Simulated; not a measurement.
# HgSb: results and run times by method

The system is a crystal of composition HgSb. A relaxation of cell and atoms at the r²SCAN level (6 atoms, 12×12×4 k mesh) took 24 min, on 1 thread of an Intel Xeon Platinum 8488C (Sapphire Rapids).

Starting cell: 6 atoms, space group P3_121, edges of 4.687, 4.687 and 10.412 Å, angles of 90°, 90° and 120°, 33.01 Å³ per atom. Relaxation of cell and atoms, computed with an electronic-structure code. Settings: plane waves to 500 eV with PAW; a 12×12×4 k mesh; no spin polarisation. r²SCAN took 24 min on 1 thread of an Intel Xeon Platinum 8488C (Sapphire Rapids). Result: relaxed volume 26.69 Å³/atom, no gap.

Starting cell: 6 atoms, space group P3_121, edges of 4.738, 4.738 and 10.442 Å, angles of 90°, 90° and 120°, 33.83 Å³ per atom. Relaxation of cell and atoms, run with an electronic-structure code. Settings: plane waves to 420 eV with PAW; a 12×12×4 k mesh; no spin polarisation. PBE took 11 min on 1 thread of an Intel Xeon Platinum 8375C (Ice Lake). Result: relaxed volume 27.52 Å³/atom, no gap.

The r²SCAN run was launched with `dft run input.yaml --threads 1 --pin off --max-ram 2560MiB --backend cpu --events-out ev --progress --plain --runs-dir out`.

Each time is the wall time of a single run on a shared host, where other jobs can slow it. The program was a development build of December 2026, and later builds may differ in speed. The results hold for the settings shown, and need not be converged.
